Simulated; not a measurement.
# Timings for B8Si2: PBE, B2PLYP and more

B8Si2 has 10 atoms, and is taken here with a charge of −1 and with spin multiplicity 2. A run at the B2PLYP/6-31++G** level (188 basis functions) took 39 s, on 4 threads of an Arm Neoverse V1. Every run below took under a minute.

Neighbour distances: B–Si 1.97 to 2.05 Å, B–B 1.57 to 1.93 Å. Single points, computed with an electronic-structure code. Settings: unrestricted; no search from other starts. Each one ran with 4 threads of an Arm Neoverse V1.

| Method | Basis | Energy (hartree) | Wall time | Notes |
| --- | --- | --- | --- | --- |
| PBE-D4 | def2-TZVP (322 functions) | −777.19580 | 11 s | started from an earlier run |
| r²SCAN-D4 | def2-TZVP (322 functions) | −777.59815 | 24 s | started from an earlier run |
| PBE0-D4 | def2-TZVP (322 functions) | −777.26109 | 22 s |  |
| B2PLYP | 6-31++G** (188 functions) | −777.16363 | 39 s | 18 frozen orbitals |

No ratio to PBE-D4/def2-TZVP is drawn for r²SCAN-D4/def2-TZVP, PBE0-D4/def2-TZVP or B2PLYP/6-31++G**, because of different settings or a start from an earlier run.

The B2PLYP/6-31++G** run was launched with `dft run in.yaml --threads 4 --pin off --events-out ev --progress --plain --max-ram 6963MiB`.

Each time is the wall time of a single run on a host shared with other jobs, which makes it rough. The program was a development build of December 2026, and later builds may differ in speed. Results belong to these settings; their convergence is not shown here.
